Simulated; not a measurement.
The cost of calculations on HfSiN4H12O4

HfSiN4H12O4 has 22 atoms, and is taken here as neutral and with spin multiplicity 1. A run at the CCSD(T)/def2-TZVPP level finished in 1.9 min, on one NVIDIA H100 GPU and 4 threads of an AMD EPYC 7R13 (Zen 3).

Neighbour distances include: Hf–O 2.47 Å, Hf–N 2.04 to 2.12 Å, Si–O 1.63 to 1.68 Å, Hf–H 2.50 Å. The geometry comes from a search for a transition state. Single points, computed with an electronic-structure code. Settings: def2-TZVPP; core potential. Hardware for each run: one NVIDIA H100 GPU and 4 threads of an AMD EPYC 7R13 (Zen 3).

Method     Energy (hartree)  Dipole (D)  Wall time  Notes
PBE-D4     −864.60706        1.35        5.3 s      also forces
r²SCAN-D4  −865.05044        1.28        4.7 s      also forces
B3LYP-D4   −865.38501        1.26        7.3 s      also forces
PBE0-D4    −864.60848        1.25        6.9 s      also forces
ωB97M-V    −865.04113        1.14        7.3 s      also forces
PBE-QIDH   −864.37102        –           6.4 s
MP2        −863.61434        –           3.8 s
CCSD(T)    −863.73523        –           1.9 min

No ratio to PBE-D4 is drawn for the higher levels, because of different settings or a GPU on a shared host.

Each time is the wall time of a single run on a shared host, where other jobs can slow it. Other jobs may have used the GPU too. The program was a development build of December 2026, and later builds may differ in speed. Unless noted, its times include a search for a lower state from other starts. Results belong to these settings; their convergence is not shown here.
